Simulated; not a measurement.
# C18H20Cl2: results and run times by method

C18H20Cl2 has 40 atoms, and is taken here with a charge of +1 and with spin multiplicity 2. A run at the B2PLYP/def2-TZVP level (752 basis functions) needed 12 s, on one NVIDIA H100 GPU and 2 threads of an AMD EPYC 7R13 (Zen 3), building on an earlier run. Every run below took under five minutes.

Neighbour distances: C–Cl 1.74 Å, C–C 1.40 to 1.54 Å, C–H 1.09 to 1.11 Å. Single points, computed with an electronic-structure code. Settings: def2-TZVP (752 functions); unrestricted; no search from other starts; density fitting. Each run used one NVIDIA H100 GPU and 2 threads of an AMD EPYC 7R13 (Zen 3).
- PBE-D4 (started from an earlier run): 9.0 s; energy −1617.11517 hartree
- PBE0-D4: 12 s; energy −1617.25149 hartree
- B2PLYP (28 frozen orbitals; started from an earlier run): 12 s; energy −1617.43762 hartree

No ratio to PBE-D4 is drawn for PBE0-D4 or B2PLYP, because of different settings or a start from an earlier run.

The starting geometry is the same as above. Geometry optimisation, run with an electronic-structure code. Settings: def2-SVP (388 functions); unrestricted; no search from other starts. r²SCAN-D4 took 1.9 min on one NVIDIA H100 GPU and 2 threads of an AMD EPYC 7R13 (Zen 3). Result: energy −1616.84917 hartree.

The B2PLYP/def2-TZVP run was launched with `dft run in.yaml --threads 2 --pin off --events-out ev --progress --plain --max-ram 31744MiB --backend cuda --devices 0, --max-vram 18GiB`.

Times are wall-clock times, each measured once on a host shared with other jobs, which makes it rough. Other jobs may have used the GPU too. The times of the program are those of a development build of December 2026. Results belong to these settings; their convergence is not shown here.
